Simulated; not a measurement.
# Ag3Cl4 at 8 levels of theory: results, times and hardware

Ag3Cl4 has 7 atoms, and is taken here with a charge of −1 and with spin multiplicity 1. A run at the RPA@PBE/def2-TZVPD level (304 basis functions) needed 21 s, on 4 threads of an Arm Neoverse V2, building on an earlier run. Every run below took under a minute.

Neighbour distances: Ag–Ag 2.81 Å, Ag–Cl 2.35 to 2.69 Å. Single points, computed with an electronic-structure code. Settings: no search from other starts. Each run used 4 threads of an Arm Neoverse V2.

| Method | Basis | Energy (hartree) | Correlation energy (hartree) | HOMO–LUMO gap (eV) | Wall time | Notes |
| --- | --- | --- | --- | --- | --- | --- |
| PBE-D4 | def2-TZVPD (304 functions) | −2281.50798 | – | 2.24 | 7.0 s | core potential; started from an earlier run; also forces |
| r²SCAN-D4 | def2-TZVPD (304 functions) | −2282.25071 | – | 2.66 | 15 s | core potential; started from an earlier run |
| HF | STO-3G (117 functions) | −17258.32713 | – | 7.77 | 2.9 s |  |
| BHLYP-D4 | def2-TZVPD (304 functions) | −2281.93668 | – | 6.13 | 15 s | core potential; started from an earlier run |
| HSE06-D4 | def2-TZVPD (304 functions) | −2281.56255 | – | 3.53 | 13 s | core potential; started from an earlier run |
| PBE0-D4 | def2-TZVPD (304 functions) | −2281.59672 | – | 4.28 | 16 s | core potential; started from an earlier run |
| MP2 | def2-TZVPD (304 functions) | −2278.98164 | −2.22711 | – | 13 s | 20 frozen orbitals; core potential; started from an earlier run |
| RPA@PBE | def2-TZVPD (304 functions) | −2279.77101 | −3.14932 | – | 21 s | 20 frozen orbitals; core potential; started from an earlier run |

No ratio to PBE-D4/def2-TZVPD is drawn for the higher levels, since the runs differ in settings. The highest filled level lies above zero in at least one run, where the extra charge is then held only by the finite basis.

The RPA@PBE/def2-TZVPD run was launched with `dft run in.yaml --threads 4 --pin off --events-out ev --progress --plain --max-ram 4787MiB`.

Times are wall-clock times, each measured once on a shared host, where other jobs can slow it. The program was a development build of December 2026, and later builds may differ in speed. Results belong to these settings; their convergence is not shown here.
